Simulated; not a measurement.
# Timings for Na3MoO4Cl: PBE, PBE0 and more

The system is a crystal of composition Na3MoO4Cl. A run at the PBE0 level (18 atoms, 2×2×4 k mesh) needed 66 s, on 6 threads of an AMD EPYC 9R14 (Zen 4). Every run below took under five minutes.

Starting cell: 18 atoms, space group P4/nmm, edges of 7.494, 7.494 and 5.341 Å, angles of 90°, 16.66 Å³ per atom. Relaxations of cell and atoms, run with an electronic-structure code. Settings: a 4×4×6 k mesh; no spin polarisation. Each one ran with 6 threads of an AMD EPYC 9R14 (Zen 4).

| Method | Basis | Relaxed volume (Å³/atom) | Gap (eV) | Wall time |
| --- | --- | --- | --- | --- |
| PBE | PAW (an earlier set), 420 eV | 17.29 | 4.31 | 34 s |
| PBEsol | PAW (an earlier set), 420 eV | 16.54 | 4.38 | 25 s |
| r²SCAN | PAW (an earlier set), 500 eV | 16.38 | 4.80 | 35 s |

No ratio to PBE is drawn for r²SCAN, since the runs differ in settings.

Another cell: 18 atoms, space group P4/nmm, edges of 7.456, 7.456 and 5.305 Å, angles of 90°, 16.38 Å³ per atom. Single point with forces, stress, DOS, Bader charges, populations and fields on a grid, run with an electronic-structure code. Settings: plane waves to 420 eV with PAW (an earlier set); a 2×2×4 k mesh; no spin polarisation. PBE0 took 66 s on 6 threads of an AMD EPYC 9R14 (Zen 4). Result: gap 6.67 eV, pressure −0.8 GPa, largest force 0.696 eV/Å.

The forces show that the atoms are well away from equilibrium.

The PBE0 run was launched with `dft run input.yaml --threads 6 --pin off --max-ram 14336MiB --backend cpu --events-out ev --progress --plain --runs-dir out`.

Each time is the wall time of a single run on a shared host, where other jobs can slow it. The program was a development build of December 2026, and later builds may differ in speed. Gaps are read on the k mesh, which can miss the band edges. The results hold for the settings shown, and need not be converged.
